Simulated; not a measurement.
# The cost of calculations on CHSSi

CHSSi (SMILES C1=[Si]=[S+]1) has 4 atoms, and is taken here with a charge of +1 and with spin multiplicity 3, which need not be its ground state. A run at the PBE0/def2-TZVPD level (135 basis functions) needed 11 s, on 1 thread of an Arm Neoverse V2. Every run below took under a minute.

Neighbour distances: Si–S 2.26 Å, C–S 1.63 Å, Si–C 1.88 Å, C–H 1.10 Å. Single point, run with an electronic-structure code. Settings: def2-TZVPD (135 functions); unrestricted. PBE0 took 11 s on 1 thread of an Arm Neoverse V2. Result: energy −725.69050 hartree.

Another geometry was used too. Neighbour distances: Si–S 2.38 Å, C–S 1.63 Å, Si–C 1.90 Å, C–H 1.08 Å. Single point, computed with an electronic-structure code. Settings: def2-SVP (55 functions); unrestricted; no search from other starts. r²SCAN-D4 took 2.4 s on 1 thread of an Arm Neoverse V2. Result: energy −725.63844 hartree.

The PBE0/def2-TZVPD run was launched with `dft run input.yaml --threads 1 --pin off --max-ram 2610MiB --events-out events.jsonl --progress --plain --runs-dir runs`.

Times are wall-clock times, each measured once on a shared host, where other jobs can slow it. The times of the program are those of a development build of December 2026. Unless noted, its times include a search for a lower state from other starts. Results belong to these settings; their convergence is not shown here.
